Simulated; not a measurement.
# Zn16CO16 at 3 levels of theory: results, times and hardware

The system is a supercell of composition Zn16CO16 with a charge of +1 per cell. A run at the HSE06 level (33 atoms, 1×1×1 shifted k mesh) finished in 2.2 min, on 8 threads of an Intel Xeon Platinum 8259CL (Cascade Lake), building on an earlier run. Every run below took under five minutes.

Cell: 33 atoms, edges of 6.560, 6.560 and 10.588 Å, angles of 90°, 90° and 120°, 11.96 Å³ per atom. Single points with forces, computed with an electronic-structure code. Settings: a 1×1×1 shifted k mesh; spin-polarised; total moment held. Each run used 8 threads of an Intel Xeon Platinum 8259CL (Cascade Lake).

| Method | Basis | Gap (eV) | Largest force (eV/Å) | Net moment (μB) | Wall time | Notes |
| --- | --- | --- | --- | --- | --- | --- |
| PBE | PAW (an earlier set), 550 eV | 0.82 | 0.025 | 1.00 | 12 s |  |
| r²SCAN | PAW (an earlier set), 500 eV | 1.32 | 0.561 | 1.00 | 16 s |  |
| HSE06 | PAW (an earlier set), 420 eV | 2.51 | 1.579 | 1.00 | 2.2 min | started from an earlier run; also populations, field gradients and analysis of states |

No ratio to PBE is drawn for r²SCAN or HSE06, since the runs differ in settings. At one k point in this cell, the results of HSE06 may be off.

The HSE06 run was launched with `dft run input.yaml --threads 8 --pin off --max-ram 19783MiB --backend cpu --events-out ev --progress --plain --runs-dir out`.

Each time is the wall time of a single run on a shared host, where other jobs can slow it. The times of the program are those of a development build of December 2026. With spin, its times can include a search for a lower state. Gaps lie between the cell's highest filled and lowest empty level on the k mesh. The 1×1×1 mesh is coarse, and a denser one would cost more. Results belong to these settings; their convergence is not shown here.
